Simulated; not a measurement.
# What PBE and CCSD(T) cost for C3H9NOSi

C3H9NOSi (SMILES C=C[SiH](N)OC) has 15 atoms, and is taken here as neutral and with spin multiplicity 1. A run at the CCSD(T)/def2-TZVPP level (323 basis functions) needed 31 s, on one NVIDIA H100 GPU and 2 threads of an AMD EPYC 7R13 (Zen 3). Every run below took under a minute.

Neighbour distances include: Si–O 1.65 Å, Si–N 1.71 Å, Si–C 1.85 Å, C–O 1.41 Å. Single points, run with an electronic-structure code. Hardware for each run: one NVIDIA H100 GPU and 2 threads of an AMD EPYC 7R13 (Zen 3).

| Method | Basis | Energy (hartree) | Correlation energy (hartree) | HOMO–LUMO gap (eV) | Dipole (D) | Wall time | Notes |
| --- | --- | --- | --- | --- | --- | --- | --- |
| PBE-D4 | def2-TZVPP (323 functions) | −538.90968 | – | 4.69 | 1.57 | 19 s | also forces |
| r²SCAN-D4 | def2-TZVPP (323 functions) | −539.20084 | – | 5.21 | 1.60 | 19 s | also forces |
| B3LYP-D4 | def2-TZVPP (323 functions) | −539.41726 | – | 6.71 | 1.60 | 21 s | also forces |
| PBE0-D4 | def2-TZVPP (323 functions) | −538.95990 | – | 7.18 | – | 21 s |  |
| ωB97X-V | def2-TZVPP (323 functions) | −539.24446 | – | 11.90 | – | 27 s |  |
| B2PLYP | def2-TZVPP (323 functions) | −539.04513 | – | – | – | 23 s | 10 frozen orbitals |
| MP2 | def2-QZVPP (625 functions) | −538.42872 | −1.14428 | – | – | 36 s | 10 frozen orbitals |
| CCSD(T) | def2-TZVPP (323 functions) | −538.42701 | −1.16400 | – | – | 31 s | 10 frozen orbitals |

No ratio to PBE-D4/def2-TZVPP is drawn for the higher levels, because of different settings or a GPU on a shared host. A busy host probably lengthened these runs.

The CCSD(T)/def2-TZVPP run was launched with `dft run in.yaml --threads 2 --pin off --events-out ev --progress --plain --max-ram 32768MiB --backend cuda --devices 0, --max-vram 18GiB`.

Each time is the wall time of a single run on a shared host, where other jobs can slow it. Other jobs may have used the GPU too. The program was a development build of December 2026, and later builds may differ in speed. Unless noted, its times include a search for a lower state from other starts. Results belong to these settings; their convergence is not shown here.
